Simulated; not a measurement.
Timings for Cs4Pb4Br9Cl3: PBEsol and r²SCAN

The system is a periodic cell of composition Cs4Pb4Br9Cl3. A run at the r²SCAN level (40 atoms, 1×1×1 shifted k mesh) finished in 2.5 min, on 2 threads of an AMD EPYC 7R13 (Zen 3). Every run below took under five minutes.

Starting cell: 40 atoms, edges of 11.631 Å, angles of 90°, 39.34 Å³ per atom. Relaxation of the atoms and part of the cell, computed with an electronic-structure code. Further output: populations. Settings: plane waves to 420 eV with PAW; a 1×1×1 shifted k mesh; no spin polarisation; symmetry off. PBEsol took 13 s on one NVIDIA H100 GPU and 2 threads of an AMD EPYC 7R13 (Zen 3). Result: relaxed volume 39.09 Å³/atom, gap 3.02 eV.

Another cell: 40 atoms, edges of 11.607 Å, angles of 90°, 39.09 Å³ per atom. Single point with forces, populations and analysis of states, run with an electronic-structure code. Settings: plane waves to 500 eV with PAW; a 1×1×1 shifted k mesh; no spin polarisation; symmetry off. r²SCAN took 2.5 min on 2 threads of an AMD EPYC 7R13 (Zen 3). Result: gap 3.43 eV, largest force 0.027 eV/Å.

The r²SCAN run was launched with:
    dft run in.yaml --threads 2 --pin off --max-ram 30400MiB --runs-dir r --events-out ev --progress --plain

Each time is the wall time of a single run on a host shared with other jobs, which makes it rough. Other jobs may have used the GPU too. The times of the program are those of a development build of December 2026. Gaps are read on the k mesh, which can miss the band edges. The results hold for the settings shown, and need not be converged.
